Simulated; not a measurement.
# Timings for MgB3H3O: r²SCAN, CCSD(T) and more

MgB3H3O has 8 atoms, and is taken here as neutral and with spin multiplicity 1. A run at the CCSD(T)/def2-SVP level (89 basis functions) finished in 11 s, on 1 thread of an Arm Neoverse V1.

Neighbour distances include: Mg–O 1.91 Å, Mg–B 2.37 to 2.42 Å, B–O 1.34 Å, B–B 1.53 to 1.80 Å. Single points, computed with an electronic-structure code. Each one ran with 1 thread of an Arm Neoverse V1.

| Method | Basis | Energy (hartree) | Correlation energy (hartree) | Wall time | Notes |
| --- | --- | --- | --- | --- | --- |
| MP2 | def2-TZVPP (198 functions) | −351.04129 | −0.73772 | 6.6 s | 5 frozen orbitals |
| CCSD(T) | def2-SVP (89 functions) | −350.58602 | −0.53231 | 11 s | 5 frozen orbitals |

No cost ratio is given, since the runs differ in settings.

Another geometry was used too. Neighbour distances include: Mg–O 1.91 Å, Mg–B 2.17 to 2.44 Å, B–O 1.28 Å, B–B 1.50 to 1.81 Å. Single point, run with an electronic-structure code. Settings: def2-SVP (89 functions); no search from other starts. r²SCAN-D4 took 2.8 s on 1 thread of an Arm Neoverse V1. Result: energy −351.33501 hartree.

The CCSD(T)/def2-SVP run was launched with `dft run input.yaml --threads 1 --pin off --max-ram 2610MiB --events-out events.jsonl --progress --plain --runs-dir runs`.

Each time is the wall time of a single run on a shared host, where other jobs can slow it. The program was a development build of December 2026, and later builds may differ in speed. Unless noted, its times include a search for a lower state from other starts. The results hold for the settings shown, and need not be converged.
